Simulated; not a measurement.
The cost of calculations on LiGaHOCl

LiGaHOCl has 5 atoms, and is taken here as neutral and with spin multiplicity 1. A run at the CCSD(T)/def2-TZVPP level (154 basis functions) needed 16 s, on 2 threads of an Intel Xeon 6975P-C (Granite Rapids). Every run below took under a minute.

Neighbour distances include: Ga–Cl 2.49 Å, Li–Ga 2.63 Å, O–Cl 1.64 Å, Li–Cl 2.72 Å. Single points, computed with an electronic-structure code. Settings: def2-TZVPP (154 functions). Hardware for each run: 2 threads of an Intel Xeon 6975P-C (Granite Rapids).

Method     Energy (hartree)  Correlation energy (hartree)  HOMO–LUMO gap (eV)  Wall time  Notes
PBE-D4     −2467.85042       –                             –                   1.1 s
r²SCAN-D4  −2468.33660       –                             –                   2.0 s
B3LYP-D4   −2468.50339       –                             –                   1.6 s
PBE0-D4    −2467.91798       –                             4.44                1.4 s
ωB97M-V    −2468.26517       –                             –                   4.3 s
CCSD(T)    −2466.39171       −0.74361                      –                   16 s       15 frozen orbitals

On like hardware and at like settings, r²SCAN-D4 took about 1.9 times as long as PBE-D4, ωB97M-V about 4.1 times and CCSD(T) about 15 times.

The CCSD(T) run was launched with:
    dft run in.yaml --threads 2 --pin off --events-out ev --progress --plain --max-ram 4352MiB

Times are wall-clock times, each measured once on a shared host, where other jobs can slow it. The program was a development build of December 2026, and later builds may differ in speed. Unless noted, its times include a search for a lower state from other starts. Results belong to these settings; their convergence is not shown here.
